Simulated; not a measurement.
What r²SCAN and CCSD(T) cost for C7H4N2

C7H4N2 (SMILES C#Cc1nccn1C#C) has 13 atoms, and is taken here as neutral and with spin multiplicity 1. A run at the CCSD(T)/def2-SVP level (146 basis functions) finished in 94 s, on 2 threads of an Arm Neoverse V1. Every run below took under five minutes.

Neighbour distances: C–N 1.32 to 1.40 Å, C–C 1.21 to 1.42 Å, C–H 1.07 to 1.09 Å. Single points, run with an electronic-structure code. Each run used 2 threads of an Arm Neoverse V1.

Method   Basis                       Energy (hartree)  Correlation energy (hartree)  Wall time  Notes
MP2      def2-TZVPP (335 functions)  −377.73646        −1.46139                      23 s       9 frozen orbitals
CCSD(T)  def2-SVP (146 functions)    −377.14818        −1.29302                      94 s       9 frozen orbitals

No cost ratio is given, since the runs differ in settings.

Another geometry was used too. Neighbour distances: C–N 1.31 to 1.38 Å, C–C 1.20 to 1.40 Å, C–H 1.05 to 1.07 Å. Single point, run with an electronic-structure code. Settings: def2-SVP (146 functions); no search from other starts. r²SCAN-D4 took 4.2 s on 2 threads of an Arm Neoverse V1. Result: energy −377.99188 hartree, HOMO–LUMO gap 4.03 eV.

The CCSD(T)/def2-SVP run was launched with:
    dft run input.yaml --threads 2 --pin off --max-ram 5220MiB --events-out events.jsonl --progress --plain --runs-dir runs

Times are wall-clock times, each measured once on a shared host, where other jobs can slow it. The times of the program are those of a development build of December 2026. Unless noted, its times include a search for a lower state from other starts. Results belong to these settings; their convergence is not shown here.
